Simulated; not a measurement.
# C5H7ClO: results and run times by method

C5H7ClO (SMILES ClC1CC12COC2) has 14 atoms, and is taken here as neutral and with spin multiplicity 1. A run at the r²SCAN-D4/def2-SVP level (137 basis functions) finished in 1.7 s, on 4 threads of an Arm Neoverse V1. Every run below took under ten seconds.

Neighbour distances: C–Cl 1.76 Å, C–O 1.43 Å, C–C 1.49 to 1.52 Å, C–H 1.08 to 1.09 Å. Single points, run with an electronic-structure code. Each one ran with 4 threads of an Arm Neoverse V1.

| Method | Basis | Energy (hartree) | Wall time | Notes |
| --- | --- | --- | --- | --- |
| r²SCAN-D4 | def2-SVP (137 functions) | −729.56089 | 1.7 s | no search from other starts |
| HF | STO-3G (46 functions) | −719.47509 | 0.20 s |  |

No ratio is drawn from the two times, since the runs differ in settings.

The r²SCAN-D4/def2-SVP run was launched with `dft run input.yaml --threads 4 --pin off --max-ram 7830MiB --events-out events.jsonl --progress --plain --runs-dir runs`.

Each time is the wall time of a single run on a shared host, where other jobs can slow it. The times of the program are those of a development build of December 2026. Unless noted, its times include a search for a lower state from other starts. Results belong to these settings; their convergence is not shown here.
